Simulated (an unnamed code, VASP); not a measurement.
# How long does HSE06 take for NiTe2?

The system is a crystal of composition NiTe2. A run at the HSE06 level (6 atoms, 6×6×2 k mesh) took 72 s in the unnamed code, on 4 threads of an Arm Neoverse V1.

Cell: 6 atoms, space group P6_3/mmc, edges of 3.705, 3.705 and 11.975 Å, angles of 90°, 90° and 120°, 23.73 Å³ per atom. Single points with forces and stress, run with the unnamed code. Settings: a 6×6×2 k mesh; no spin polarisation. Each one ran with 4 threads of an Arm Neoverse V1.
- r²SCAN (plane waves to 500 eV with PAW; also fields on a grid): 7.4 s; no gap, pressure 1.3 GPa, largest force 0.023 eV/Å
- HSE06 (plane waves to 420 eV with PAW): 72 s; no gap, pressure −0.4 GPa, largest force 0.207 eV/Å

No cost ratio is given, since the runs differ in settings.

Starting cell: 6 atoms, space group P6_3/mmc, edges of 3.653, 3.653 and 11.700 Å, angles of 90°, 90° and 120°, 22.54 Å³ per atom. Relaxation of cell and atoms, computed with the unnamed code. Settings: plane waves to 500 eV with PAW; a 12×12×2 k mesh; no spin polarisation. r²SCAN+rVV10 took 4.6 min on 2 threads of an Intel Xeon at 2.5 GHz (Skylake/Cascade Lake). Result: relaxed volume 23.72 Å³/atom, no gap.

Starting cell: 6 atoms, edges of 3.584, 3.599 and 11.875 Å, angles of 91.4°, 90.2° and 119.7°, 22.17 Å³ per atom. Relaxation of cell and atoms, computed with VASP 6.6.1. Settings: plane waves to 600 eV with PAW (Ni, Te); a 6×6×2 k mesh; no spin polarisation; PBEsol. Result: relaxed volume 22.50 Å³/atom, no gap.

The HSE06 run was launched with `dft run input.yaml --threads 4 --pin off --max-ram 4608MiB --backend cpu --events-out ev --progress --plain --runs-dir out`.

Times are wall-clock times, each measured once on a shared host, where other jobs can slow it. The times of the unnamed code are those of a development build of December 2026. The results hold for the settings shown, and need not be converged.
